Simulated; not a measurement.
# LiAl3: results and run times by method

LiAl3 has 4 atoms, and is taken here with a charge of +1 and with spin multiplicity 2. A run at the CCSD(T)/def2-TZVPP level (145 basis functions) finished in 4.4 s, on 4 threads of an AMD EPYC 9R45 (Zen 5), building on an earlier run. Every run below took under ten seconds.

Neighbour distances: Al–Al 2.53 Å, Li–Al 3.05 Å. Single points, computed with an electronic-structure code. Settings: unrestricted; started from an earlier run. Each run used 4 threads of an AMD EPYC 9R45 (Zen 5).

| Method | Basis | Energy (hartree) | Correlation energy (hartree) | Wall time | Notes |
| --- | --- | --- | --- | --- | --- |
| PBE-D4 | def2-TZVP (125 functions) | −734.15966 | – | 0.85 s | no search from other starts |
| revPBE-D4 | def2-TZVP (125 functions) | −734.43412 | – | 0.70 s | no search from other starts |
| r²SCAN-D4 | def2-TZVP (125 functions) | −734.48661 | – | 1.7 s | no search from other starts; also forces |
| HF | def2-TZVP (125 functions) | −732.97465 | – | 0.85 s | no search from other starts |
| PBE0-D4 | def2-TZVP (125 functions) | −734.21863 | – | 1.7 s |  |
| r²SCAN0-D4 | def2-TZVP (125 functions) | −734.46865 | – | 3.2 s | no search from other starts |
| r²SCANh-D4 | def2-TZVP (125 functions) | −734.47915 | – | 1.8 s | no search from other starts |
| B2PLYP | def2-TZVP (125 functions) | −734.21066 | – | 1.6 s | 15 frozen orbitals; no search from other starts |
| MP2 | def2-TZVP (125 functions) | −733.17770 | −0.20304 | 0.60 s | 15 frozen orbitals; no search from other starts |
| RPA@PBE | def2-TZVP (125 functions) | −733.37401 | −0.44020 | 1.0 s | 15 frozen orbitals; no search from other starts |
| CCSD(T) | def2-TZVPP (145 functions) | −733.24086 | −0.26566 | 4.4 s | 15 frozen orbitals; no search from other starts |

No ratio to PBE-D4/def2-TZVP is drawn for the higher levels, because of different settings or a start from an earlier run. ⟨S²⟩ of the unrestricted determinant reaches 1.24, against 0.75 for a pure spin state. The T1 diagnostic reaches 0.069, so coupled cluster is less dependable here than usual.

The CCSD(T)/def2-TZVPP run was launched with `dft run in.yaml --threads 4 --pin off --events-out ev --progress --plain --max-ram 3916MiB`.

Each time is the wall time of a single run on a shared host, where other jobs can slow it. The program was a development build of December 2026, and later builds may differ in speed. Unless noted, its times include a search for a lower state from other starts. Results belong to these settings; their convergence is not shown here.
